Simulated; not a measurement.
# What HF and r²SCAN cost for ZnSi2Cl

ZnSi2Cl (SMILES Cl[Si]1=[Si+][Zn]1) has 4 atoms, and is taken here with a charge of +1 and with spin multiplicity 1. A run at the r²SCAN-D4/def2-SVP level (85 basis functions) finished in 3.6 s, on 1 thread of an Intel Xeon Platinum 8259CL (Cascade Lake). Every run below took under ten seconds.

Neighbour distances: Zn–Si 2.44 to 2.80 Å, Si–Cl 2.17 Å, Si–Si 2.36 Å. Single points, run with an electronic-structure code. Hardware for each run: 1 thread of an Intel Xeon Platinum 8259CL (Cascade Lake).

| Method | Basis | Energy (hartree) | HOMO–LUMO gap (eV) | Wall time | Notes |
| --- | --- | --- | --- | --- | --- |
| r²SCAN-D4 | def2-SVP (85 functions) | −2817.58183 | 1.07 | 3.6 s | no search from other starts |
| HF | STO-3G (45 functions) | −2782.87389 | – | 2.7 s |  |

No cost ratio is given, since the runs differ in settings.

The r²SCAN-D4/def2-SVP run was launched with `dft run input.yaml --threads 1 --pin off --max-ram 2610MiB --events-out events.jsonl --progress --plain --runs-dir runs`.

Times are wall-clock times, each measured once on a shared host, where other jobs can slow it. The times of the program are those of a development build of December 2026. Unless noted, its times include a search for a lower state from other starts. Results belong to these settings; their convergence is not shown here.
